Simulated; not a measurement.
How long does CCSD(T) take for AsNH2?

AsNH2 has 4 atoms, and is taken here as neutral and with spin multiplicity 3, which need not be its ground state. A run at the CCSD(T)/def2-QZVPP level (206 basis functions) took 7.9 min, on 1 thread of an Arm Neoverse V2. Every run below took under ten minutes.

Neighbour distances: As–N 1.76 Å, N–H 1.01 Å. Single points, computed with an electronic-structure code.

Method   Basis                       Energy (hartree)  Correlation energy (hartree)  Wall time  Hardware                                            Notes
BLYP     def2-QZVPP (206 functions)  −2291.90067       –                             6.0 s      1 thread, Arm Neoverse V2                           unrestricted
PBE      def2-QZVPP (206 functions)  −2291.46370       –                             5.5 s      1 thread, Arm Neoverse V2                           unrestricted
B97M-V   def2-QZVPP (206 functions)  −2291.43386       –                             24 s       1 thread, Arm Neoverse V2                           unrestricted
r²SCAN   def2-QZVPP (206 functions)  −2291.82338       –                             13 s       1 thread, Arm Neoverse V2                           unrestricted
HF       def2-QZVPP (206 functions)  −2289.87331       –                             6.5 s      1 thread, Arm Neoverse V2                           unrestricted
B3LYP    def2-QZVPP (206 functions)  −2291.90919       –                             9.5 s      1 thread, Arm Neoverse V2                           unrestricted
PBE0     def2-QZVPP (206 functions)  −2291.52837       –                             9.0 s      1 thread, Arm Neoverse V2                           unrestricted
ωB97M-V  def2-QZVPP (206 functions)  −2291.71458       –                             24 s       1 thread, Arm Neoverse V2                           unrestricted
B2PLYP   def2-QZVPP (206 functions)  −2291.41311       –                             17 s       1 thread, Arm Neoverse V2                           15 frozen orbitals; unrestricted
CCSD(T)  def2-TZVPP (107 functions)  −2290.16701       −0.34877                      2.6 s      1 × NVIDIA H100 + 2 threads, AMD EPYC 7R13 (Zen 3)  15 frozen orbitals; restricted open-shell
CCSD(T)  def2-QZVPP (206 functions)  −2290.23725       −0.37040                      7.9 min    1 thread, Arm Neoverse V2                           15 frozen orbitals; restricted open-shell

No ratio to PBE/def2-QZVPP is drawn for the higher levels, because of different hardware or settings or searches for a lower state.

The CCSD(T)/def2-QZVPP run was launched with:
    dft run in.yaml --threads 1 --pin off --events-out ev --progress --plain --max-ram 2393MiB

Times are wall-clock times, each measured once on a host shared with other jobs, which makes it rough. Other jobs may have used the GPU too. The times of the program are those of a development build of December 2026. Unless noted, its times include a search for a lower state from other starts. The results hold for the settings shown, and need not be converged.
